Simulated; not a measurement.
# How long does CCSD(T) take for SnSi2HF?

SnSi2HF (SMILES F[SiH]1[Si]#[Sn]1) has 5 atoms, and is taken here as neutral and with spin multiplicity 1. A run at the CCSD(T)/def2-TZVP level (161 basis functions) needed 39 s, on 2 threads of an Intel Xeon Platinum 8259CL (Cascade Lake). Every run below took under a minute.

Neighbour distances: Sn–Si 2.49 to 2.86 Å, Si–Si 2.19 Å, Si–F 1.66 Å, Si–H 1.50 Å. Single points, computed with an electronic-structure code. Settings: core potential. Hardware for each run: 2 threads of an Intel Xeon Platinum 8259CL (Cascade Lake).

| Method | Basis | Energy (hartree) | Correlation energy (hartree) | HOMO–LUMO gap (eV) | Dipole (D) | Wall time | Notes |
| --- | --- | --- | --- | --- | --- | --- | --- |
| PBE0 | def2-TZVPD (191 functions) | −893.47825 | – | 2.86 | 0.92 | 6.9 s | also forces |
| CCSD(T) | def2-TZVP (161 functions) | −892.11308 | −0.81984 | – | – | 39 s | 15 frozen orbitals |

No ratio is drawn from the two times, since the runs differ in settings.

The CCSD(T)/def2-TZVP run was launched with `dft run input.yaml --threads 2 --pin off --max-ram 4350MiB --events-out events.jsonl --progress --plain --runs-dir runs`.

Each time is the wall time of a single run on a host shared with other jobs, which makes it rough. The program was a development build of December 2026, and later builds may differ in speed. Unless noted, its times include a search for a lower state from other starts. Results belong to these settings; their convergence is not shown here.
